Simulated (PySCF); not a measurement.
# C4H5O: results and run times by method

C4H5O (SMILES C1=C[O+]=CC1) has 10 atoms, and is taken here with a charge of +1 and with spin multiplicity 1. A TDDFT calculation at the PBE0/def2-SVPD level (143 basis functions) needed 9.5 s in PySCF, on 1 thread of an Arm Neoverse V1. Every run below took under ten seconds.

Neighbour distances: C–O 1.26 to 1.41 Å, C–C 1.34 to 1.49 Å, C–H 1.09 to 1.11 Å. TDDFT calculation with polarisability, computed with PySCF 2.14.0 (with in-house routines). Settings: def2-SVPD (143 functions); density fitting. PBE0 (6 singlets) took 9.5 s on 1 thread of an Arm Neoverse V1. Result: lowest singlet excitation 4.35 eV, HOMO–LUMO gap 5.32 eV.

Neighbour distances: C–O 1.26 to 1.41 Å, C–C 1.34 to 1.49 Å, C–H 1.09 to 1.11 Å. Single point, computed with PySCF 2.14.0 (with in-house routines). Settings: def2-TZVP (185 functions); density fitting. ωB97X-D3(BJ) took 7.2 s on 1 thread of an Arm Neoverse V1. Result: energy −230.50183 hartree, HOMO–LUMO gap 9.98 eV.

Times are wall-clock times, each measured once on a host shared with other jobs, which makes it rough. The results hold for the settings shown, and need not be converged.
